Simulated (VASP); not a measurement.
# AlB2P3: results and run times by method

The system is a crystal of composition AlB2P3. A run at the r²SCAN level (12 atoms, 6×6×6 k mesh) finished in 12 min in VASP, with 1 MPI rank on an AMD EPYC (Zen 5).

Cell: 12 atoms, space group P31m, edges of 5.949, 5.949 and 5.728 Å, angles of 90°, 90° and 120°, 14.63 Å³ per atom. Single points with forces and stress, computed with VASP 6.6.1. Settings: a 6×6×6 k mesh; no spin polarisation.

| Method | Basis | Gap (eV) | Pressure (GPa) | Largest force (eV/Å) | Wall time | Hardware |
| --- | --- | --- | --- | --- | --- | --- |
| PBE | PAW (Al, B, P), 520 eV | 0.96 | −0.2 | 0.014 | 9.8 min | 1 MPI rank, AMD EPYC 7R13 (Zen 3) |
| r²SCAN | PAW (Al, B, P), 550 eV | 1.19 | −1.5 | 0.180 | 12 min | 1 MPI rank, AMD EPYC (Zen 5) |

No cost ratio is given, since the runs differ in hardware and settings. The time of r²SCAN includes a first step with PBE, which took 3.0 min.

Each step of the r²SCAN run was launched with `mpirun -np 1 vasp_std > vasp.out`.

Each time is the wall time of a single run on a shared host, where other jobs can slow it. Gaps are read on the k mesh, which can miss the band edges. Results belong to these settings; their convergence is not shown here.
